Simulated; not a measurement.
# The cost of calculations on Si21SbH28

Si21SbH28 has 50 atoms, and is taken here with a charge of −1 and with spin multiplicity 3, which need not be its ground state. A run at the PBE0-D4/def2-SVP level (544 basis functions) took 19 s, on one NVIDIA H100 GPU and 2 threads of an AMD EPYC 7R13 (Zen 3).

Neighbour distances: Si–Sb 2.60 Å, Si–Si 2.34 to 2.36 Å, Si–H 1.51 Å. Single points, run with an electronic-structure code. Settings: def2-SVP (544 functions); unrestricted; no search from other starts; density fitting; core potential. Each one ran with one NVIDIA H100 GPU and 2 threads of an AMD EPYC 7R13 (Zen 3).

| Method | Energy (hartree) | Wall time | Notes |
| --- | --- | --- | --- |
| LDA | −6310.01901 | 11 s | started from an earlier run |
| PBE-D4 | −6331.79142 | 14 s | started from an earlier run |
| PBE0-D4 | −6332.41812 | 19 s |  |

No ratio to PBE-D4 is drawn for PBE0-D4, since the runs differ in settings. The highest filled level lies above zero in at least one run, where the extra charge is then held only by the finite basis.

The PBE0-D4 run was launched with `dft run in.yaml --threads 2 --pin off --events-out ev --progress --plain --max-ram 22528MiB --backend cuda --devices 0, --max-vram 18GiB`.

Each time is the wall time of a single run on a shared host, where other jobs can slow it. Other jobs may have used the GPU too. The program was a development build of December 2026, and later builds may differ in speed. The results hold for the settings shown, and need not be converged.
